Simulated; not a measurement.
# What r²SCAN and CCSD(T) cost for C8H7B

C8H7B (SMILES C#CB1C=CC(C=C)=C1) has 16 atoms, and is taken here as neutral and with spin multiplicity 1. A run at the CCSD(T)/def2-SVP level (161 basis functions) needed 2.8 min, on 2 threads of an Intel Xeon at 2.5 GHz (Skylake/Cascade Lake).

Neighbour distances: C–C 1.23 to 1.52 Å, B–C 1.51 to 1.59 Å, C–H 1.08 to 1.10 Å. Single points, run with an electronic-structure code. Each one ran with 2 threads of an Intel Xeon at 2.5 GHz (Skylake/Cascade Lake).

| Method | Basis | Energy (hartree) | Correlation energy (hartree) | HOMO–LUMO gap (eV) | Dipole (D) | Wall time | Notes |
| --- | --- | --- | --- | --- | --- | --- | --- |
| PBE0 | def2-SVPD (236 functions) | −333.14954 | – | 3.29 | 0.73 | 30 s | also forces |
| MP2 | def2-TZVPP (377 functions) | −333.03855 | −1.32666 | – | – | 74 s | 9 frozen orbitals |
| CCSD(T) | def2-SVP (161 functions) | −332.56363 | −1.21520 | – | – | 2.8 min | 9 frozen orbitals |

No ratio to PBE0/def2-SVPD is drawn for MP2/def2-TZVPP or CCSD(T)/def2-SVP, since the runs differ in settings.

Another geometry was used too. Neighbour distances: C–C 1.21 to 1.49 Å, B–C 1.50 to 1.58 Å, C–H 1.05 to 1.08 Å. Single point, run with an electronic-structure code. Settings: def2-SVP (161 functions); no search from other starts. r²SCAN-D4 took 7.5 s on 2 threads of an Intel Xeon at 2.5 GHz (Skylake/Cascade Lake). Result: energy −333.33877 hartree, HOMO–LUMO gap 1.78 eV.

The CCSD(T)/def2-SVP run was launched with `dft run input.yaml --threads 2 --pin off --max-ram 5220MiB --events-out events.jsonl --progress --plain --runs-dir runs`.

Times are wall-clock times, each measured once on a host shared with other jobs, which makes it rough. The times of the program are those of a development build of December 2026. Unless noted, its times include a search for a lower state from other starts. The results hold for the settings shown, and need not be converged.
